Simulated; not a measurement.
# C4H5FO4: results and run times by method

C4H5FO4 (SMILES FC1OC2COC(O1)O2) has 14 atoms, and is taken here as neutral and with spin multiplicity 1. A run at the r²SCAN-D4/def2-SVP level (151 basis functions) took 2.4 s, on 4 threads of an Arm Neoverse V1. Every run below took under ten seconds.

Neighbour distances: C–F 1.38 Å, C–O 1.37 to 1.42 Å, C–C 1.55 Å, C–H 1.09 to 1.10 Å. Single points, run with an electronic-structure code. Hardware for each run: 4 threads of an Arm Neoverse V1.

| Method | Basis | Energy (hartree) | Wall time | Notes |
| --- | --- | --- | --- | --- |
| r²SCAN-D4 | def2-SVP (151 functions) | −555.45907 | 2.4 s | no search from other starts |
| HF | STO-3G (50 functions) | −545.99256 | 0.26 s |  |

No cost ratio is given, since the runs differ in settings.

The r²SCAN-D4/def2-SVP run was launched with `dft run input.yaml --threads 4 --pin off --max-ram 7830MiB --events-out events.jsonl --progress --plain --runs-dir runs`.

Times are wall-clock times, each measured once on a host shared with other jobs, which makes it rough. The times of the program are those of a development build of December 2026. Unless noted, its times include a search for a lower state from other starts. Results belong to these settings; their convergence is not shown here.
